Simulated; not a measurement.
# C6H12N at 4 levels of theory: results, times and hardware

C6H12N (SMILES CC1=CC[NH2+]CC1) has 19 atoms, and is taken here with a charge of +1 and with spin multiplicity 1. A run at the CCSD(T)/def2-SVP level (158 basis functions) needed 50 s, on 4 threads of an Arm Neoverse V1. Every run below took under a minute.

Neighbour distances: C–N 1.51 Å, C–C 1.34 to 1.52 Å, N–H 1.03 Å, C–H 1.09 to 1.11 Å. Single points, run with an electronic-structure code. Each run used 4 threads of an Arm Neoverse V1.
- PBE0 (def2-SVPD, 236 functions; also forces): 7.5 s; energy −289.83137 hartree, HOMO–LUMO gap 6.84 eV
- MP2 (def2-TZVPP, 385 functions; 7 frozen orbitals): 13 s; energy −289.73612 hartree, correlation energy −1.20631 hartree
- CCSD(T) (def2-SVP, 158 functions; 7 frozen orbitals): 50 s; energy −289.32053 hartree, correlation energy −1.10555 hartree

No ratio to PBE0/def2-SVPD is drawn for MP2/def2-TZVPP or CCSD(T)/def2-SVP, since the runs differ in settings.

Another geometry was used too. Neighbour distances: C–N 1.49 Å, C–C 1.33 to 1.52 Å, N–H 1.02 to 1.03 Å, C–H 1.08 to 1.09 Å. Single point, computed with an electronic-structure code. Settings: def2-SVP (158 functions); no search from other starts. r²SCAN-D4 took 2.4 s on 4 threads of an Arm Neoverse V1. Result: energy −289.97858 hartree.

The CCSD(T)/def2-SVP run was launched with `dft run input.yaml --threads 4 --pin off --max-ram 7830MiB --events-out events.jsonl --progress --plain --runs-dir runs`.

Times are wall-clock times, each measured once on a shared host, where other jobs can slow it. The program was a development build of December 2026, and later builds may differ in speed. Unless noted, its times include a search for a lower state from other starts. The results hold for the settings shown, and need not be converged.
